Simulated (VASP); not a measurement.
# How long does r²SCAN take for Cs2NaMoIr6?

The system is a crystal of composition Cs2NaMoIr6. A run at the r²SCAN level (10 atoms, 6×6×6 k mesh) finished in 13 min in VASP, with 1 MPI rank on an Intel Xeon.

Cell: 10 atoms, space group Fm-3m, edges of 6.723 Å, angles of 60°, 21.49 Å³ per atom. Single points with forces and stress, computed with VASP 6.6.1. Settings: no spin polarisation. Hardware for each run: 1 MPI rank on an Intel Xeon.
- LDA (plane waves to 500 eV with PAW (Cs_sv, Ir, Mo_sv, Na_pv); 4×4×4 mesh): 2.2 min; no gap, pressure 9.3 GPa, largest force 2.532 eV/Å
- r²SCAN (plane waves to 550 eV with PAW (Cs_sv, Ir, Mo_sv, Na_pv); 6×6×6 mesh): 13 min; no gap, pressure 15.4 GPa, largest force 2.946 eV/Å

No ratio is drawn from the two times, since the runs differ in settings. The forces show that the atoms are well away from equilibrium. The time of r²SCAN includes a first step with PBE, which took 3.6 min.

Each step of the r²SCAN run was launched with `mpirun -np 1 vasp_std > vasp.out`.

Each time is the wall time of a single run on a shared host, where other jobs can slow it. The results hold for the settings shown, and need not be converged.
